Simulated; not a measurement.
# Timings for GaPNH: r²SCAN, PBE0 and more

GaPNH (SMILES P=[N][Ga]) has 4 atoms, and is taken here as neutral and with spin multiplicity 3, which need not be its ground state. A run at the PBE0/def2-TZVPD level (143 basis functions) finished in 8.1 s, on 1 thread of an Arm Neoverse V2. Every run below took under ten seconds.

Neighbour distances: Ga–N 1.88 Å, P–N 1.60 Å, P–H 1.41 Å. Single points, computed with an electronic-structure code. Settings: unrestricted. Each run used 1 thread of an Arm Neoverse V2.
- r²SCAN-D4 (def2-SVP, 69 functions; no search from other starts): 3.3 s; energy −2321.03275 hartree
- HF (STO-3G, 33 functions): 2.9 s; energy −2292.21902 hartree

No cost ratio is given, since the runs differ in settings. ⟨S²⟩ of the unrestricted determinant reaches 3.16, against 2.00 for a pure spin state.

Another geometry was used too. Neighbour distances: Ga–N 1.91 Å, P–N 1.56 Å, P–H 1.47 Å. Single point, run with an electronic-structure code. Settings: def2-TZVPD (143 functions); unrestricted. PBE0 took 8.1 s on 1 thread of an Arm Neoverse V2. Result: energy −2321.07968 hartree.

The PBE0/def2-TZVPD run was launched with `dft run input.yaml --threads 1 --pin off --max-ram 2610MiB --events-out events.jsonl --progress --plain --runs-dir runs`.

Each time is the wall time of a single run on a host shared with other jobs, which makes it rough. The times of the program are those of a development build of December 2026. Unless noted, its times include a search for a lower state from other starts. Results belong to these settings; their convergence is not shown here.
